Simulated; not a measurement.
Timings for GaSiNH6: BLYP, CCSD(T) and more

GaSiNH6 (SMILES [NH2][GaH][SiH3]) has 9 atoms, and is taken here as neutral and with spin multiplicity 1. A run at the CCSD(T)/def2-TZVPP level (205 basis functions) finished in 94 s, on 2 threads of an Arm Neoverse V2. Every run below took under five minutes.

Neighbour distances include: Ga–Si 2.40 Å, Ga–N 1.82 Å, Ga–H 1.57 Å, Si–H 1.49 Å. Single points, computed with an electronic-structure code. Hardware for each run: 2 threads of an Arm Neoverse V2.

Method     Basis                       Energy (hartree)  Correlation energy (hartree)  HOMO–LUMO gap (eV)  Dipole (D)  Wall time  Notes
BLYP-D4    def2-TZVPP (205 functions)  −2272.80449       –                             4.23                –           2.6 s
revPBE-D4  def2-TZVPP (205 functions)  −2272.55021       –                             4.29                –           2.5 s
B97M-V     def2-TZVPP (205 functions)  −2272.30109       –                             4.59                –           12 s
r²SCAN-D4  def2-TZVPP (205 functions)  −2272.68322       –                             4.71                1.23        6.0 s      also forces
BHLYP-D4   def2-TZVPP (205 functions)  −2272.69971       –                             8.22                –           3.9 s
HSE06-D4   def2-TZVPP (205 functions)  −2272.30205       –                             5.53                –           3.9 s
PBE0-D4    def2-TZVPP (205 functions)  −2272.31311       –                             6.31                –           3.7 s
PBE-QIDH   def2-TZVPP (205 functions)  −2271.87845       –                             –                   –           6.5 s      15 frozen orbitals
MP2        def2-QZVPP (396 functions)  −2271.07761       −0.85387                      –                   –           23 s       15 frozen orbitals
RPA@PBE    def2-TZVPP (205 functions)  −2271.09942       −0.98686                      –                   –           7.0 s      15 frozen orbitals
CCSD(T)    def2-TZVPP (205 functions)  −2270.80827       −0.63703                      –                   –           94 s       15 frozen orbitals

At the same numerical settings on the same kind of machine, PBE-QIDH/def2-TZVPP took about 2.5 times as long as BLYP-D4/def2-TZVPP, RPA@PBE/def2-TZVPP about 2.7 times and CCSD(T)/def2-TZVPP about 36 times. No ratio to BLYP-D4/def2-TZVPP is drawn for r²SCAN-D4/def2-TZVPP or MP2/def2-QZVPP, since the runs differ in settings.

The CCSD(T)/def2-TZVPP run was launched with:
    dft run in.yaml --threads 2 --pin off --events-out ev --progress --plain --max-ram 4352MiB

Each time is the wall time of a single run on a host shared with other jobs, which makes it rough. The times of the program are those of a development build of December 2026. Unless noted, its times include a search for a lower state from other starts. The results hold for the settings shown, and need not be converged.
